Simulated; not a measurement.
Timings for GeSiH5TeF: r²SCAN, CCSD(T) and more

GeSiH5TeF (SMILES F[SiH2][Te][GeH3]) has 9 atoms, and is taken here as neutral and with spin multiplicity 1. A run at the CCSD(T)/def2-SVP level (115 basis functions) needed 11 s, on 2 threads of an Intel Xeon 6975P-C (Granite Rapids). Every run below took under a minute.

Neighbour distances include: Ge–Te 2.57 Å, Si–Te 2.48 Å, Si–F 1.63 Å, Ge–H 1.54 Å. Single points, run with an electronic-structure code. Settings: core potential. Each one ran with 2 threads of an Intel Xeon 6975P-C (Granite Rapids).

Method   Basis                       Energy (hartree)  Correlation energy (hartree)  HOMO–LUMO gap (eV)  Dipole (D)  Wall time  Notes
PBE0     def2-TZVPD (241 functions)  −2737.05238       –                             5.53                1.12        7.2 s      also forces
MP2      def2-TZVPP (241 functions)  −2734.91339       −1.10113                      –                   –           5.1 s      19 frozen orbitals
CCSD(T)  def2-SVP (115 functions)    −2733.98790       −0.68974                      –                   –           11 s       19 frozen orbitals

No ratio to PBE0/def2-TZVPD is drawn for MP2/def2-TZVPP or CCSD(T)/def2-SVP, since the runs differ in settings.

Another geometry was used too. Neighbour distances include: Ge–Te 2.51 Å, Si–Te 2.49 Å, Si–F 1.61 Å, Ge–H 1.50 Å. Single point, run with an electronic-structure code. Settings: def2-SVP (115 functions); no search from other starts; core potential. r²SCAN-D4 took 1.2 s on 2 threads of an Intel Xeon 6975P-C (Granite Rapids). Result: energy −2737.04164 hartree, HOMO–LUMO gap 4.56 eV.

The CCSD(T)/def2-SVP run was launched with:
    dft run input.yaml --threads 2 --pin off --max-ram 4350MiB --events-out events.jsonl --progress --plain --runs-dir runs

Each time is the wall time of a single run on a shared host, where other jobs can slow it. The program was a development build of December 2026, and later builds may differ in speed. Unless noted, its times include a search for a lower state from other starts. Results belong to these settings; their convergence is not shown here.
